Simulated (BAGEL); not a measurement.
# How long does B3LYP take for C3H2NO?

C3H2NO (SMILES C=C([O-])C#N) has 7 atoms, and is taken here with a charge of −1 and with spin multiplicity 1. A run at the B3LYP/cc-pVDZ level (80 basis functions) took 7.5 s in BAGEL, on 1 thread of an Arm Neoverse V2. Every run below took under ten seconds.

Neighbour distances: C–O 1.27 Å, C–N 1.15 Å, C–C 1.37 to 1.45 Å, C–H 1.08 Å. Single points, computed with BAGEL 1.2.2. Settings: cc-pVDZ (80 functions); density fitting with qzvpp-jkfit. Each one ran with 1 thread of an Arm Neoverse V2.

| Method | Energy (hartree) | HOMO–LUMO gap (eV) | Wall time |
| --- | --- | --- | --- |
| HF | −244.07326 | 11.72 | 1.4 s |
| B3LYP | −245.50354 | 4.89 | 7.5 s |
| PBE0 | −245.22354 | 5.33 | 6.6 s |

No ratio to HF is drawn for B3LYP or PBE0, because of a very short run. The highest filled level lies above zero in at least one run, where the extra charge is then held only by the finite basis.

The B3LYP run was launched with `BAGEL_NUM_THREADS=1 BAGEL input.json > input.out`.

Times are wall-clock times, each measured once on a host shared with other jobs, which makes it rough. Results belong to these settings; their convergence is not shown here.
